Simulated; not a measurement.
# Timings for C3H3Si: MP2 and CCSD(T)

C3H3Si has 7 atoms, and is taken here as neutral and with spin multiplicity 2. A run at the CCSD(T)/def2-SVP level (75 basis functions) finished in 14 s, on 2 threads of an Intel Xeon at 2.5 GHz (Skylake/Cascade Lake).

Neighbour distances: Si–C 1.90 to 2.29 Å, C–C 1.41 Å, C–H 1.08 to 1.09 Å. Single points, run with an electronic-structure code. Settings: unrestricted. Each run used 2 threads of an Intel Xeon at 2.5 GHz (Skylake/Cascade Lake).

| Method | Basis | Energy (hartree) | Correlation energy (hartree) | Wall time | Notes |
| --- | --- | --- | --- | --- | --- |
| MP2 | def2-TZVPP (177 functions) | −404.74241 | −0.52229 | 23 s | 8 frozen orbitals |
| CCSD(T) | def2-SVP (75 functions) | −404.48873 | −0.49813 | 14 s | 8 frozen orbitals |

No ratio is drawn from the two times, since the runs differ in settings. ⟨S²⟩ of the unrestricted determinant reaches 1.15, against 0.75 for a pure spin state. The T1 diagnostic reaches 0.047, so coupled cluster is less dependable here than usual.

The CCSD(T)/def2-SVP run was launched with `dft run input.yaml --threads 2 --pin off --max-ram 4350MiB --events-out events.jsonl --progress --plain --runs-dir runs`.

Times are wall-clock times, each measured once on a shared host, where other jobs can slow it. The times of the program are those of a development build of December 2026. Unless noted, its times include a search for a lower state from other starts. The results hold for the settings shown, and need not be converged.
